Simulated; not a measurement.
The cost of calculations on Co6

Co6 has 6 atoms, and is taken here as neutral and with spin multiplicity 13, which need not be its ground state. A run at the PBE0-D4/def2-SVP level (186 basis functions) took 4.9 min, on 4 threads of an Arm Neoverse V2, building on an earlier run. Every run below took under ten minutes.

Neighbour distances: Co–Co 2.15 to 3.14 Å. Single points, run with an electronic-structure code. Settings: unrestricted; no search from other starts. Each run used 4 threads of an Arm Neoverse V2.

Method     Basis                     Energy (hartree)  Dipole (D)  Wall time  Notes
LDA        def2-SVP (186 functions)  −8280.36881       –           9.5 s      started from an earlier run
PBE-D4     def2-SVP (186 functions)  −8294.20490       –           38 s       started from an earlier run
r²SCAN-D4  def2-SVP (186 functions)  −8295.45388       –           3.5 min    started from an earlier run
HF         STO-3G (108 functions)    −8198.57931       –           31 s
PBE0-D4    def2-SVP (186 functions)  −8294.02656       0.20        4.9 min    started from an earlier run; also forces

No ratio to PBE-D4/def2-SVP is drawn for r²SCAN-D4/def2-SVP or PBE0-D4/def2-SVP, because of different settings or a start from an earlier run. ⟨S²⟩ of the unrestricted determinant reaches 49.98, against 42.00 for a pure spin state.

The PBE0-D4/def2-SVP run was launched with:
    dft run in.yaml --threads 4 --pin off --events-out ev --progress --plain --max-ram 4787MiB

Each time is the wall time of a single run on a host shared with other jobs, which makes it rough. The program was a development build of December 2026, and later builds may differ in speed. The results hold for the settings shown, and need not be converged.
